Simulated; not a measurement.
The cost of calculations on C4H16OSiSn

C4H16OSiSn has 23 atoms, and is taken here as neutral and with spin multiplicity 1. A run at the CCSD(T)/def2-TZVPP level (471 basis functions) took 39 s, on one NVIDIA H100 GPU and 5 threads of an AMD EPYC 7R13 (Zen 3).

Neighbour distances include: Sn–O 1.99 Å, Sn–C 2.13 to 2.14 Å, Si–C 1.87 Å, Si–H 1.49 Å. No bond of normal length joins CH6Si and C3H10OSn, which come within 2.51 Å. The geometry need not be a minimum. Single points, run with an electronic-structure code. Settings: core potential. Hardware for each run: one NVIDIA H100 GPU and 5 threads of an AMD EPYC 7R13 (Zen 3).

Method     Basis                       Energy (hartree)  Correlation energy (hartree)  HOMO–LUMO gap (eV)  Wall time  Notes
LDA        def2-TZVPP (471 functions)  −737.57402        –                             –                   29 s
PBE-D4     def2-TZVPP (471 functions)  −740.73764        –                             –                   13 s
B97M-V     def2-TZVPP (471 functions)  −741.11446        –                             –                   15 s
r²SCAN-D4  def2-TZVPP (471 functions)  −741.12032        –                             –                   16 s
B3LYP-D4   def2-TZVPP (471 functions)  −741.34706        –                             –                   11 s
PBE0-D4    def2-TZVPP (471 functions)  −740.81327        –                             7.75                14 s
ωB97M-V    def2-TZVPP (471 functions)  −740.99225        –                             –                   12 s
B2PLYP     def2-TZVPP (471 functions)  −740.66110        –                             –                   12 s       14 frozen orbitals
MP2        def2-QZVPP (917 functions)  −739.82055        −1.73637                      –                   15 s       14 frozen orbitals
RPA@PBE    def2-TZVPP (471 functions)  −740.35464        −2.38175                      –                   11 s       14 frozen orbitals
CCSD(T)    def2-TZVPP (471 functions)  −739.63695        −1.57552                      –                   39 s       14 frozen orbitals

No ratio to PBE-D4/def2-TZVPP is drawn for the higher levels, because of different settings or a GPU on a shared host. A busy host probably lengthened several of these runs.

The CCSD(T)/def2-TZVPP run was launched with:
    dft run in.yaml --threads 5 --pin off --events-out ev --progress --plain --max-ram 66560MiB --backend cuda --devices 0, --max-vram 37GiB

Each time is the wall time of a single run on a host shared with other jobs, which makes it rough. Other jobs may have used the GPU too. The times of the program are those of a development build of December 2026. Unless noted, its times include a search for a lower state from other starts. Results belong to these settings; their convergence is not shown here.
